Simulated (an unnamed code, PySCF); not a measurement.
Timings for C4H9BN2O: r²SCAN, CCSD(T) and more

C4H9BN2O (SMILES CC(=O)N1BNCC1) has 17 atoms, and is taken here as neutral and with spin multiplicity 1. A run at the CCSD(T)/def2-SVP level (157 basis functions) needed 59 s in the unnamed code, on 4 threads of an Arm Neoverse V1.

Neighbour distances include: C–O 1.22 Å, C–N 1.38 to 1.47 Å, C–C 1.51 to 1.55 Å, B–N 1.40 to 1.45 Å. Single points, run with the unnamed code. Each one ran with 4 threads of an Arm Neoverse V1.

Method   Basis                       Energy (hartree)  Correlation energy (hartree)  Wall time  Notes
MP2      def2-TZVPP (374 functions)  −366.79123        −1.40012                      12 s       8 frozen orbitals
CCSD(T)  def2-SVP (157 functions)    −366.21965        −1.23952                      59 s       8 frozen orbitals

No cost ratio is given, since the runs differ in settings.

Another geometry was used too. Neighbour distances include: C–O 1.22 Å, C–N 1.36 to 1.46 Å, C–C 1.51 to 1.53 Å, B–N 1.39 to 1.44 Å. NMR calculation with field gradients, computed with PySCF 2.14.0 (with in-house routines). Settings: pcSseg-1 (181 functions); density fitting; PBE0. Result: mean C shielding 113.1 ppm, mean H shielding 28.42 ppm, HOMO–LUMO gap 7.03 eV.

Neighbour distances include: C–O 1.22 Å, C–N 1.36 to 1.46 Å, C–C 1.51 to 1.53 Å, B–N 1.39 to 1.44 Å. Single point, run with the unnamed code. Settings: def2-SVP (157 functions); no search from other starts. r²SCAN-D4 took 2.3 s on 4 threads of an Arm Neoverse V1. Result: energy −367.03167 hartree.

The CCSD(T)/def2-SVP run was launched with:
    dft run input.yaml --threads 4 --pin off --max-ram 7830MiB --events-out events.jsonl --progress --plain --runs-dir runs

Each time is the wall time of a single run on a host shared with other jobs, which makes it rough. The times of the unnamed code are those of a development build of December 2026. Unless noted, its times include a search for a lower state from other starts. The results hold for the settings shown, and need not be converged.
